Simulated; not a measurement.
# What PBE and r²SCAN cost for CdGeO3

The system is a crystal of composition CdGeO3. A run at the r²SCAN level (10 atoms, 6×6×6 k mesh) took 17 s, on 2 threads of an Arm Neoverse V1. Every run below took under five minutes.

Cell: 10 atoms, space group R-3c, edges of 5.264 Å, angles of 59.9°, 10.30 Å³ per atom. Single points with forces, stress and bands on a path, run with an electronic-structure code. Settings: a 6×6×6 k mesh; no spin polarisation. Hardware for each run: 2 threads of an Arm Neoverse V1.

| Method | Basis | Gap (eV) | Pressure (GPa) | Largest force (eV/Å) | Wall time |
| --- | --- | --- | --- | --- | --- |
| PBE | PAW, 420 eV | 1.27 | 8.8 | 0.142 | 7.6 s |
| r²SCAN | PAW, 500 eV | 1.90 | 0.0 | 0.001 | 17 s |

No cost ratio is given, since the runs differ in settings.

Starting cell: 10 atoms, space group R-3c, edges of 5.274 Å, angles of 59.9°, 10.36 Å³ per atom. Relaxation of cell and atoms, run with an electronic-structure code. Settings: plane waves to 500 eV with PAW; a 6×6×6 k mesh; no spin polarisation. r²SCAN+rVV10 took 91 s on 4 threads of an Intel Xeon at 2.5 GHz (Skylake/Cascade Lake). Result: relaxed volume 10.21 Å³/atom, gap 1.96 eV.

The r²SCAN run was launched with `dft run input.yaml --threads 2 --pin off --max-ram 3686MiB --backend cpu --events-out ev --progress --plain --runs-dir out`.

Each time is the wall time of a single run on a shared host, where other jobs can slow it. The program was a development build of December 2026, and later builds may differ in speed. Gaps are read on the k mesh, which can miss the band edges. The results hold for the settings shown, and need not be converged.
